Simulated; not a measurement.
# C2HClN2Se at 3 levels of theory: results, times and hardware

C2HClN2Se (SMILES Clc1cn[se]n1) has 7 atoms, and is taken here as neutral and with spin multiplicity 1. A run at the CCSD(T)/def2-SVP level (111 basis functions) needed 13 s, on 2 threads of an Intel Xeon Platinum 8488C (Sapphire Rapids). Every run below took under a minute.

Neighbour distances include: N–Se 1.80 Å, C–Cl 1.72 Å, C–N 1.29 to 1.30 Å, C–C 1.45 Å. Single points, computed with an electronic-structure code. Each one ran with 2 threads of an Intel Xeon Platinum 8488C (Sapphire Rapids).

| Method | Basis | Energy (hartree) | Correlation energy (hartree) | Wall time | Notes |
| --- | --- | --- | --- | --- | --- |
| MP2 | def2-TZVPP (228 functions) | −3045.76473 | −1.17112 | 7.5 s | 18 frozen orbitals |
| CCSD(T) | def2-SVP (111 functions) | −3044.91692 | −1.00680 | 13 s | 18 frozen orbitals |

No ratio is drawn from the two times, since the runs differ in settings.

Another geometry was used too. Neighbour distances include: N–Se 1.76 to 1.77 Å, C–Cl 1.70 Å, C–N 1.30 to 1.31 Å, C–C 1.42 Å. Single point, computed with an electronic-structure code. Settings: def2-SVP (111 functions); no search from other starts. r²SCAN-D4 took 1.4 s on 2 threads of an Intel Xeon Platinum 8488C (Sapphire Rapids). Result: energy −3047.32558 hartree.

The CCSD(T)/def2-SVP run was launched with `dft run input.yaml --threads 2 --pin off --max-ram 4350MiB --events-out events.jsonl --progress --plain --runs-dir runs`.

Each time is the wall time of a single run on a host shared with other jobs, which makes it rough. The program was a development build of December 2026, and later builds may differ in speed. Unless noted, its times include a search for a lower state from other starts. Results belong to these settings; their convergence is not shown here.
